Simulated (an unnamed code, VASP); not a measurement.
W7Mo2Se18: PBEsol and HSE06

The system is a slab of composition W7Mo2Se18. A run at the HSE06+SOC level (27 atoms, 2×2×1 k mesh) took 5.4 min in the unnamed code, on one NVIDIA GB300 GPU and 8 threads of an Arm Neoverse V2.

Cell: 27 atoms, edges of 9.811, 9.811 and 18.000 Å, angles of 90°, 90° and 120°. Single point with forces, populations and analysis of states, run with the unnamed code. Settings: plane waves to 420 eV with PAW; a 2×2×1 k mesh; noncollinear spin. HSE06+SOC took 5.4 min on one NVIDIA GB300 GPU and 8 threads of an Arm Neoverse V2. Result: gap 1.80 eV, largest force 0.127 eV/Å.

The cell is the same as above. Single point with forces, stress and fields on a grid, computed with VASP 6.6.1. Settings: plane waves to 400 eV with PAW (Mo_sv, Se, W_sv); a 3×3×1 k mesh; no spin polarisation; PBEsol. Result: gap 1.60 eV, largest force 0.063 eV/Å.

The HSE06+SOC run was launched with:
    dft run in.yaml --threads 8 --pin off --max-ram 118750MiB --runs-dir r --events-out ev --progress --plain --backend cuda --devices 0,

Each time is the wall time of a single run on a host shared with other jobs, which makes it rough. Other jobs may have used the GPU too. The unnamed code was a development build of December 2026, and later builds may differ in speed. With spin, its times can include a search for a lower state. Gaps lie between the cell's highest filled and lowest empty level on the k mesh. The results hold for the settings shown, and need not be converged.
